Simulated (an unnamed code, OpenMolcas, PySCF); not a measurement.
# What CCSD(T) cost for SiH3S

SiH3S (SMILES [SiH3][S]) has 5 atoms, and is taken here as neutral and with spin multiplicity 2. A run at the CCSD(T)/cc-pV(Q+d)Z level (218 basis functions) took 19 s in the unnamed code, on one NVIDIA H100 GPU and 2 threads of an AMD EPYC 7R13 (Zen 3).

Neighbour distances: Si–S 2.12 Å, Si–H 1.48 to 1.49 Å. Single points, run with the unnamed code. Settings: unrestricted.

| Method | Basis | Energy (hartree) | Correlation energy (hartree) | Dipole (D) | Wall time | Hardware | Notes |
| --- | --- | --- | --- | --- | --- | --- | --- |
| BLYP-D4 | def2-TZVPP (126 functions) | −689.47994 | – | – | 7.0 s | 2 threads, AMD EPYC 7R13 (Zen 3) |  |
| revPBE-D4 | def2-TZVPP (126 functions) | −689.35714 | – | – | 7.5 s | 2 threads, AMD EPYC 7R13 (Zen 3) |  |
| B97M-V | def2-TZVPP (126 functions) | −689.30378 | – | – | 28 s | 2 threads, AMD EPYC 7R13 (Zen 3) |  |
| r²SCAN-D4 | def2-TZVPP (126 functions) | −689.42648 | – | 1.05 | 17 s | 2 threads, AMD EPYC 7R13 (Zen 3) | also forces |
| HSE06-D4 | def2-TZVPP (126 functions) | −689.20455 | – | – | 10 s | 2 threads, AMD EPYC 7R13 (Zen 3) |  |
| LC-ωPBE | def2-TZVPP (126 functions) | −689.27639 | – | – | 7.5 s | 2 threads, AMD EPYC 7R13 (Zen 3) |  |
| PBE0-D4 | def2-TZVPP (126 functions) | −689.21906 | – | – | 9.0 s | 2 threads, AMD EPYC 7R13 (Zen 3) |  |
| PBE-QIDH | def2-TZVPP (126 functions) | −689.04441 | – | – | 17 s | 2 threads, AMD EPYC 7R13 (Zen 3) | 10 frozen orbitals |
| RPA@PBE | def2-TZVPP (126 functions) | −688.73263 | −0.53689 | – | 13 s | 2 threads, AMD EPYC 7R13 (Zen 3) | 10 frozen orbitals |
| CCSD(T) | def2-TZVPP (126 functions) | −688.55775 | −0.32684 | – | 38 s | 2 threads, AMD EPYC 7R13 (Zen 3) | 10 frozen orbitals |
| CCSD(T) | cc-pV(Q+d)Z (218 functions) | −688.59857 | −0.34788 | – | 19 s | 1 × NVIDIA H100 + 2 threads, AMD EPYC 7R13 (Zen 3) | 10 frozen orbitals |
| CCSDT | STO-3G (21 functions) | −680.58449 | −0.07357 | – | 1.2 s | 2 threads, AMD EPYC 7R13 (Zen 3) | 10 frozen orbitals |

No ratio to BLYP-D4/def2-TZVPP is drawn for the higher levels, because of different hardware or settings or searches for a lower state. A busy host probably lengthened the runs of PBE-QIDH/def2-TZVPP and CCSD(T)/cc-pV(Q+d)Z.

Another geometry was used too. Neighbour distances: Si–S 2.13 Å, Si–H 1.49 to 1.50 Å. Single points, run with PySCF 2.14.0 (with in-house routines). Settings: unrestricted. Hardware for each run: 1 thread of an Intel Xeon 6975P-C (Granite Rapids).

| Method | Basis | Energy (hartree) | Correlation energy (hartree) | Dipole (D) | Notes |
| --- | --- | --- | --- | --- | --- |
| HF | ma-def2-TZVP (100 functions) | −688.23052 | – | 1.04 | density fitting |
| B3LYP-D3(BJ) | def2-TZVP (92 functions) | −689.53060 | – | 1.01 | density fitting |
| MP2 | ma-def2-TZVP (100 functions) | −688.49006 | −0.25951 | – | 10 frozen orbitals |
| CCSD(T) | ma-def2-TZVP (100 functions) | −688.54662 | −0.31607 | – | 10 frozen orbitals |

No ratio to HF/ma-def2-TZVP is drawn for B3LYP-D3(BJ)/def2-TZVP, MP2/ma-def2-TZVP or CCSD(T)/ma-def2-TZVP, since the runs differ in settings. MP2/ma-def2-TZVP gives 82 % of the correlation energy of CCSD(T)/ma-def2-TZVP.

Another geometry was used too. Neighbour distances: Si–S 2.12 Å, Si–H 1.46 Å. Single points, computed with OpenMolcas 26.06. Settings: STO-3G (21 functions). Each run used 1 thread of an Arm Neoverse V1.

| Method | Energy (hartree) | Dipole (D) | Notes |
| --- | --- | --- | --- |
| PBE | −681.31585 | 0.92 | unrestricted |
| r²SCAN | −681.63537 | 0.98 | unrestricted |
| HF | −680.51340 | 1.16 | unrestricted |
| PBE0 | −681.42626 | 1.02 | unrestricted |
| CCSD(T) | −680.58555 | – | 10 frozen orbitals; restricted open-shell |

The CCSD(T)/cc-pV(Q+d)Z run was launched with `dft run in.yaml --threads 2 --pin off --events-out ev --progress --plain --max-ram 32768MiB --backend cuda --devices 0, --max-vram 18GiB`.

Times are wall-clock times, each measured once on a host shared with other jobs, which makes it rough. Other jobs may have used the GPU too. The unnamed code was a development build of December 2026, and later builds may differ in speed. Unless noted, its times include a search for a lower state from other starts. The results hold for the settings shown, and need not be converged.
